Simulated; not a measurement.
# Sn16O31: results and run times by method

The system is a supercell of composition Sn16O31 with a charge of +2 per cell. A run at the HSE06 level (47 atoms, 1×1×1 shifted k mesh) took 19 s, on one NVIDIA H100 GPU and 4 threads of an AMD EPYC 7R13 (Zen 3). Every run below took under a minute.

Cell: 47 atoms, edges of 9.538, 9.538 and 6.424 Å, angles of 90°, 12.43 Å³ per atom. Single points with forces, populations and analysis of states, computed with an electronic-structure code. Settings: a 1×1×1 shifted k mesh; no spin polarisation; symmetry off. Hardware for each run: one NVIDIA H100 GPU and 4 threads of an AMD EPYC 7R13 (Zen 3).

| Method | Basis | Gap (eV) | Largest force (eV/Å) | Wall time |
| --- | --- | --- | --- | --- |
| r²SCAN | PAW, 500 eV | 2.34 | 0.114 | 5.4 s |
| HSE06 | PAW, 420 eV | 3.46 | 0.365 | 19 s |

No cost ratio is given, since the runs differ in settings.

The HSE06 run was launched with `dft run in.yaml --threads 4 --pin off --max-ram 38950MiB --runs-dir r --events-out ev --progress --plain --backend cuda --devices 0, --max-vram 37GiB`.

Times are wall-clock times, each measured once on a host shared with other jobs, which makes it rough. Other jobs may have used the GPU too. The times of the program are those of a development build of December 2026. Gaps lie between the cell's highest filled and lowest empty level on the k mesh. The 1×1×1 mesh is coarse, and a denser one would cost more. Results belong to these settings; their convergence is not shown here.
